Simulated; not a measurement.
# GeSiH2O at 2 levels of theory: results, times and hardware

GeSiH2O (SMILES [O+]1=[Si-][GeH2]1) has 5 atoms, and is taken here as neutral and with spin multiplicity 3, which need not be its ground state. A run at the PBE0/def2-TZVPD level (155 basis functions) finished in 8.7 s, on 2 threads of an Arm Neoverse V1. Every run below took under ten seconds.

Neighbour distances: Ge–Si 2.39 Å, Ge–O 1.89 Å, Si–O 1.65 Å, Ge–H 1.77 Å. Single point, run with an electronic-structure code. Settings: def2-TZVPD (155 functions); unrestricted. PBE0 took 8.7 s on 2 threads of an Arm Neoverse V1. Result: energy −2442.38526 hartree.

Another geometry was used too. Neighbour distances: Ge–Si 2.79 Å, Ge–O 2.30 Å, Si–O 1.52 Å, Ge–H 1.69 Å. Single point, computed with an electronic-structure code. Settings: def2-SVP (74 functions); unrestricted; no search from other starts. r²SCAN-D4 took 2.9 s on 2 threads of an Arm Neoverse V1. Result: energy −2442.28163 hartree.

The PBE0/def2-TZVPD run was launched with `dft run input.yaml --threads 2 --pin off --max-ram 4350MiB --events-out events.jsonl --progress --plain --runs-dir runs`.

Times are wall-clock times, each measured once on a host shared with other jobs, which makes it rough. The program was a development build of December 2026, and later builds may differ in speed. Unless noted, its times include a search for a lower state from other starts. Results belong to these settings; their convergence is not shown here.
